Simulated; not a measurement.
# AlSF: results and run times by method

AlSF has 3 atoms, and is taken here with a charge of +1 and with spin multiplicity 2. A run at the CCSD(T)/def2-QZVPP level (197 basis functions) needed 30 s, on 4 threads of an Arm Neoverse V1.

Neighbour distances: Al–S 2.00 Å, Al–F 1.63 Å. Single points, computed with an electronic-structure code. Settings: unrestricted.

| Method | Basis | Energy (hartree) | Correlation energy (hartree) | Wall time | Hardware | Notes |
| --- | --- | --- | --- | --- | --- | --- |
| PBE | cc-pVDZ (50 functions) | −739.78854 | – | 2.0 s | 1 thread, Arm Neoverse V1 |  |
| r²SCAN | cc-pVDZ (50 functions) | −740.09666 | – | 5.0 s | 1 thread, Arm Neoverse V1 |  |
| HF | cc-pVDZ (50 functions) | −738.66526 | – | 0.57 s | 1 thread, Arm Neoverse V1 |  |
| B3LYP | cc-pVDZ (50 functions) | −740.22648 | – | 2.0 s | 1 thread, Arm Neoverse V1 |  |
| HSE06 | cc-pVDZ (50 functions) | −739.82622 | – | 2.4 s | 1 thread, Arm Neoverse V1 |  |
| PBE0 | cc-pVDZ (50 functions) | −739.84294 | – | 2.0 s | 1 thread, Arm Neoverse V1 |  |
| B2PLYP | cc-pVDZ (50 functions) | −739.87286 | – | 2.4 s | 1 thread, Arm Neoverse V1 | 11 frozen orbitals |
| RPA@PBE | cc-pVDZ (50 functions) | −739.16630 | −0.52966 | 2.7 s | 1 thread, Arm Neoverse V1 | 11 frozen orbitals |
| CCSD(T) | cc-pVDZ (50 functions) | −739.02360 | −0.35833 | 3.1 s | 1 thread, Arm Neoverse V1 | 11 frozen orbitals |
| CCSD(T) | def2-TZVPP (115 functions) | −739.21142 | −0.47364 | 5.5 s | 1 × NVIDIA H100 + 2 threads, AMD EPYC 7R13 (Zen 3) | 11 frozen orbitals |
| CCSD(T) | def2-QZVPP (197 functions) | −739.27492 | −0.51428 | 30 s | 4 threads, Arm Neoverse V1 | 11 frozen orbitals |
| CCSDT(Q) | cc-pVDZ (50 functions) | −739.02535 | −0.36008 | 44 s | 1 thread, Arm Neoverse V1 | 11 frozen orbitals |

No ratio to PBE/cc-pVDZ is drawn for the higher levels, because of different hardware or settings or searches for a lower state. CCSDT(Q)/cc-pVDZ lies 1.75 millihartree below CCSD(T)/cc-pVDZ.

The CCSD(T)/def2-QZVPP run was launched with `dft run in.yaml --threads 4 --pin off --events-out ev --progress --plain --max-ram 9574MiB`.

Each time is the wall time of a single run on a shared host, where other jobs can slow it. Other jobs may have used the GPU too. The program was a development build of December 2026, and later builds may differ in speed. Unless noted, its times include a search for a lower state from other starts. The results hold for the settings shown, and need not be converged.
